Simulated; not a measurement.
# C4H8OSSi at 2 levels of theory: results, times and hardware

C4H8OSSi (SMILES [SiH3]SC1CC=CO1) has 15 atoms, and is taken here as neutral and with spin multiplicity 1. A run at the r²SCAN-D4/def2-SVP level (146 basis functions) finished in 2.4 s, on 4 threads of an Arm Neoverse V1.

Neighbour distances include: Si–S 2.15 Å, C–S 1.84 Å, C–O 1.37 to 1.41 Å, C–C 1.32 to 1.54 Å. Single points, computed with an electronic-structure code. Each run used 4 threads of an Arm Neoverse V1.

| Method | Basis | Energy (hartree) | Wall time | Notes |
| --- | --- | --- | --- | --- |
| r²SCAN-D4 | def2-SVP (146 functions) | −919.55498 | 2.4 s | no search from other starts |
| HF | STO-3G (51 functions) | −906.90492 | 0.22 s |  |

No cost ratio is given, since the runs differ in settings.

The r²SCAN-D4/def2-SVP run was launched with `dft run input.yaml --threads 4 --pin off --max-ram 7830MiB --events-out events.jsonl --progress --plain --runs-dir runs`.

Times are wall-clock times, each measured once on a shared host, where other jobs can slow it. The times of the program are those of a development build of December 2026. Unless noted, its times include a search for a lower state from other starts. The results hold for the settings shown, and need not be converged.
